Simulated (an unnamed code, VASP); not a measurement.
Timings for SrBiO3: PBE, HSE06 and more

The system is a crystal of composition SrBiO3. A run at the HSE06 level (20 atoms, 4×2×2 k mesh) finished in 1.8 min in the unnamed code, on one NVIDIA H100 GPU and 2 threads of an AMD EPYC 7R13 (Zen 3).

Cell: 20 atoms, space group P2_1/c, edges of 5.948, 6.128 and 10.362 Å, angles of 90°, 124.9° and 90°, 15.48 Å³ per atom. Single points with forces, stress and bands on a path, run with the unnamed code. Settings: no spin polarisation. Hardware for each run: one NVIDIA H100 GPU and 2 threads of an AMD EPYC 7R13 (Zen 3).

Method  Basis        k mesh  Gap (eV)  Pressure (GPa)  Largest force (eV/Å)  Wall time  Notes
PBE     PAW, 420 eV  6×4×4   0.56      3.8             0.250                 12 s
r²SCAN  PAW, 500 eV  6×4×4   0.73      0.0             0.005                 16 s       also fields on a grid
HSE06   PAW, 420 eV  4×2×2   1.22      −1.2            0.282                 1.8 min
PBE0    PAW, 420 eV  4×2×2   1.89      −1.3            0.316                 87 s

No ratio to PBE is drawn for r²SCAN, HSE06 or PBE0, since the runs differ in settings.

Starting cell: 20 atoms, space group P2_1/c, edges of 5.955, 6.144 and 10.380 Å, angles of 90°, 125° and 90°, 15.56 Å³ per atom. Relaxation of cell and atoms, computed with VASP 6.6.1. Settings: plane waves to 600 eV with PAW (Bi_d, O, Sr_sv); a 6×5×3 k mesh; no spin polarisation; r²SCAN. Result: relaxed volume 15.55 Å³/atom, gap 0.73 eV.

r²SCAN includes a first step with PBE.

Each step of the r²SCAN (VASP) run was launched with:
    mpirun -np 8 vasp_std > vasp.out

Each time is the wall time of a single run on a host shared with other jobs, which makes it rough. Other jobs may have used the GPU too. The times of the unnamed code are those of a development build of December 2026. Gaps are read on the k mesh, which can miss the band edges. Results belong to these settings; their convergence is not shown here.
